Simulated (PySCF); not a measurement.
# C7H16O at 2 levels of theory: results, times and hardware

C7H16O (SMILES CCCCCOCC) has 24 atoms, and is taken here as neutral and with spin multiplicity 1. A run at the B3LYP/def2-SVPD level (291 basis functions) needed 65 s in PySCF, on 1 thread of an Intel Xeon Platinum 8259CL (Cascade Lake). Every run below took under five minutes.

Neighbour distances: C–O 1.40 Å, C–C 1.51 to 1.52 Å, C–H 1.10 to 1.11 Å. Single points, run with PySCF 2.14.0 (with in-house routines). Settings: density fitting.
- BLYP (6-31+G*, 176 functions): 25 s on 1 thread of an Intel Xeon Platinum 8581C (Emerald Rapids); energy −351.39583 hartree, HOMO–LUMO gap 5.42 eV, dipole 1.15 D
- B3LYP (def2-SVPD, 291 functions; continuum solvent, chloroform): 65 s on 1 thread of an Intel Xeon Platinum 8259CL (Cascade Lake); energy −351.37454 hartree, HOMO–LUMO gap 7.61 eV, dipole 1.56 D

No ratio is drawn from the two times, since the runs differ in hardware and settings.

Each time is the wall time of a single run on a shared host, where other jobs can slow it. The results hold for the settings shown, and need not be converged.
